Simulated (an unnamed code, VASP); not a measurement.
# LaYH6: results and run times by method

The system is a crystal of composition LaYH6. A relaxation of cell and atoms at the r²SCAN+rVV10 level (8 atoms, 4×4×4 k mesh) took 14 min in VASP, with 1 MPI rank on an Intel Xeon.

Starting cell: 8 atoms, space group Fm-3m, edges of 6.229 Å, angles of 60°, 21.36 Å³ per atom. Relaxation of cell and atoms, run with VASP 6.6.1. Settings: plane waves to 550 eV with PAW (H, La, Y_sv); a 4×4×4 k mesh; no spin polarisation. r²SCAN+rVV10 took 14 min with 1 MPI rank on an Intel Xeon. Result: relaxed volume 21.54 Å³/atom, gap 2.66 eV.

The time of r²SCAN+rVV10 includes a first relaxation with PBE, which took 93 s.

Starting cell: 8 atoms, space group I4/mmm, edges of 5.313 Å, angles of 121.8°, 121.8° and 87°, 12.89 Å³ per atom. Relaxation of cell and atoms, computed with the unnamed code. Settings: plane waves to 420 eV with PAW; a 6×6×6 k mesh; no spin polarisation. PBEsol result: relaxed volume 21.36 Å³/atom, gap 2.14 eV.

Each step of the r²SCAN+rVV10 run was launched with `mpirun -np 1 vasp_std > vasp.out`.

Each time is the wall time of a single run on a host shared with other jobs, which makes it rough. The unnamed code was a development build of December 2026. Gaps are read on the k mesh, which can miss the band edges. The results hold for the settings shown, and need not be converged.
